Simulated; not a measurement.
# The cost of calculations on C6H8BN

C6H8BN (SMILES Bn1ccc(C=C)c1) has 16 atoms, and is taken here as neutral and with spin multiplicity 1. A run at the r²SCAN-D4/def2-SVP level (152 basis functions) finished in 1.9 s, on 4 threads of an Intel Xeon Platinum 8259CL (Cascade Lake). Every run below took under ten seconds.

Neighbour distances include: C–N 1.38 to 1.39 Å, C–C 1.33 to 1.44 Å, B–N 1.41 Å, C–H 1.07 to 1.08 Å. Single points, computed with an electronic-structure code. Each run used 4 threads of an Intel Xeon Platinum 8259CL (Cascade Lake).
- r²SCAN-D4 (def2-SVP, 152 functions; no search from other starts): 1.9 s; energy −312.62357 hartree
- HF (STO-3G, 48 functions): 0.32 s; energy −307.17077 hartree

No cost ratio is given, since the runs differ in settings.

The r²SCAN-D4/def2-SVP run was launched with `dft run input.yaml --threads 4 --pin off --max-ram 7830MiB --events-out events.jsonl --progress --plain --runs-dir runs`.

Each time is the wall time of a single run on a host shared with other jobs, which makes it rough. The program was a development build of December 2026, and later builds may differ in speed. Unless noted, its times include a search for a lower state from other starts. The results hold for the settings shown, and need not be converged.
